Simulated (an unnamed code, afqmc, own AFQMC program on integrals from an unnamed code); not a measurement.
# How long does CCSDT(Q) take for SiN?

SiN has 2 atoms, and is taken here as neutral and with spin multiplicity 2. A run at the CCSDT(Q)/cc-pVTZ level (64 basis functions) needed 1.8 min in the unnamed code, on 1 thread of an Arm Neoverse V1.

Neighbour distances: Si–N 1.56 Å. The geometry need not be a minimum. Single points, run with the unnamed code.

| Method | Basis | Energy (hartree) | Correlation energy (hartree) | Wall time | Hardware | Notes |
| --- | --- | --- | --- | --- | --- | --- |
| BLYP | cc-pVTZ (64 functions) | −344.15401 | – | 2.3 s | 1 thread, Arm Neoverse V1 | unrestricted |
| PBE | cc-pVTZ (64 functions) | −343.94321 | – | 2.2 s | 1 thread, Arm Neoverse V1 | unrestricted |
| r²SCAN | cc-pVTZ (64 functions) | −344.09122 | – | 8.5 s | 1 thread, Arm Neoverse V1 | unrestricted |
| HF | cc-pVTZ (64 functions) | −343.30435 | – | 3.5 s | 1 thread, Arm Neoverse V1 | unrestricted |
| B3LYP | cc-pVTZ (64 functions) | −344.16717 | – | 2.6 s | 1 thread, Arm Neoverse V1 | unrestricted |
| PBE0 | cc-pVTZ (64 functions) | −343.95665 | – | 2.7 s | 1 thread, Arm Neoverse V1 | unrestricted |
| ωB97M-V | cc-pVTZ (64 functions) | −344.11418 | – | 14 s | 1 thread, Arm Neoverse V1 | unrestricted |
| B2PLYP | cc-pVTZ (64 functions) | −343.98755 | – | 10 s | 1 thread, Arm Neoverse V1 | 6 frozen orbitals; unrestricted |
| MP2 | def2-SVP (32 functions) | −343.31784 | −0.18844 | 1.1 s | 1 thread, Arm Neoverse V2 | 6 frozen orbitals; unrestricted |
| RPA@PBE | cc-pVTZ (64 functions) | −343.73612 | −0.47912 | 3.9 s | 1 thread, Arm Neoverse V1 | 6 frozen orbitals; unrestricted |
| FIC-NEVPT4(SD)(5,5) | 6-31G (22 functions) | −343.94202 | – | 2.3 s | 1 thread, Arm Neoverse V1 | restricted open-shell; scalar-relativistic |
| CCSD(T) | cc-pVTZ (64 functions) | −343.60017 | −0.29893 | 19 s | 1 thread, Arm Neoverse V1 | 6 frozen orbitals; unrestricted |
| CCSD(T) | def2-QZVPP (127 functions) | −343.62689 | −0.31479 | 12 s | 1 × NVIDIA H100 + 1 thread, AMD EPYC 7R13 (Zen 3) | 6 frozen orbitals; unrestricted |
| CCSDT(Q) | cc-pVTZ (64 functions) | −343.60576 | −0.30452 | 1.8 min | 1 thread, Arm Neoverse V1 | 6 frozen orbitals; unrestricted |
| CCSDTQ | cc-pVDZ (32 functions) | −343.52504 | −0.25532 | 14 s | 1 × NVIDIA H100 + 5 threads, AMD EPYC 7R13 (Zen 3) | 6 frozen orbitals; unrestricted |
| full CI | 6-31G (22 functions) | −343.37436 | – | 55 s | 1 thread, Arm Neoverse V1 | 6 frozen orbitals; restricted open-shell |

No ratio to PBE/cc-pVTZ is drawn for the higher levels, because of different hardware or settings or searches for a lower state. Some correlated runs don't start from the lowest Hartree–Fock determinant. ⟨S²⟩ of the unrestricted determinant reaches 1.20, against 0.75 for a pure spin state. CCSDT(Q)/cc-pVTZ lies 5.59 millihartree below CCSD(T)/cc-pVTZ. The T1 diagnostic reaches 0.094, so coupled cluster is less dependable here than usual.

The geometry is the same as above. Single points, computed with afqmc (an in-house AFQMC program). Settings: unrestricted; 9 correlated electrons; integrals made beforehand.

| Method | Basis | Energy (hartree) | Hardware | Notes |
| --- | --- | --- | --- | --- |
| AFQMC/HF | cc-pVDZ (32 functions) | −343.51489 | 1 thread, Intel Xeon Platinum 8259CL (Cascade Lake) | phaseless, with the HF trial state; statistical error 2.57 millihartree |
| AFQMC/HF | cc-pVTZ (64 functions) | −343.59806 | 1 × NVIDIA H100 + 2 threads, AMD EPYC 7R13 (Zen 3) | phaseless, with the HF trial state; statistical error 0.89 millihartree |

Another geometry was used too. Neighbour distances: Si–N 1.89 Å. Single points, run with the unnamed code. Settings: unrestricted.

| Method | Basis | Energy (hartree) | Wall time | Hardware | Notes |
| --- | --- | --- | --- | --- | --- |
| PBE | cc-pVTZ (64 functions) | −343.91123 | 2.9 s | 1 thread, Arm Neoverse V2 |  |
| r²SCAN | def2-QZVPP (127 functions) | −344.06786 | 9.5 s | 1 × NVIDIA H100 + 2 threads, AMD EPYC 7R13 (Zen 3) |  |
| PBE0 | def2-QZVPP (127 functions) | −343.93553 | 6.5 s | 1 × NVIDIA H100 + 2 threads, AMD EPYC 7R13 (Zen 3) |  |
| B2PLYP | def2-QZVPP (127 functions) | −343.96697 | 11 s | 1 × NVIDIA H100 + 2 threads, AMD EPYC 7R13 (Zen 3) | 6 frozen orbitals |

No ratio to PBE/cc-pVTZ is drawn for r²SCAN/def2-QZVPP, PBE0/def2-QZVPP or B2PLYP/def2-QZVPP, since the runs differ in hardware and settings. ⟨S²⟩ of the unrestricted determinant reaches 1.26, against 0.75 for a pure spin state.

Neighbour distances at the start: Si–N 1.56 Å. Geometry optimisations, computed with the unnamed code. Settings: def2-TZVPP (73 functions); unrestricted. Each run used 2 threads of an Intel Xeon Platinum 8259CL (Cascade Lake).

| Method | Energy (hartree) | Dipole (D) | Wall time |
| --- | --- | --- | --- |
| PBE-D4 | −343.94550 | 2.71 | 8.3 s |
| r²SCAN-D4 | −344.09080 | 2.59 | 20 s |
| B3LYP-D4 | −344.16962 | 2.76 | 10 s |

No ratio to PBE-D4 is drawn for r²SCAN-D4 or B3LYP-D4, because of possibly different numbers of steps.

The CCSDT(Q)/cc-pVTZ run was launched with `dft run in.yaml --threads 1 --pin off --events-out ev --progress --plain --max-ram 2393MiB`.

Each time is the wall time of a single run on a shared host, where other jobs can slow it. Other jobs may have used the GPU too. The times of the unnamed code are those of a development build of December 2026. Unless noted, its times include a search for a lower state from other starts. Results belong to these settings; their convergence is not shown here.
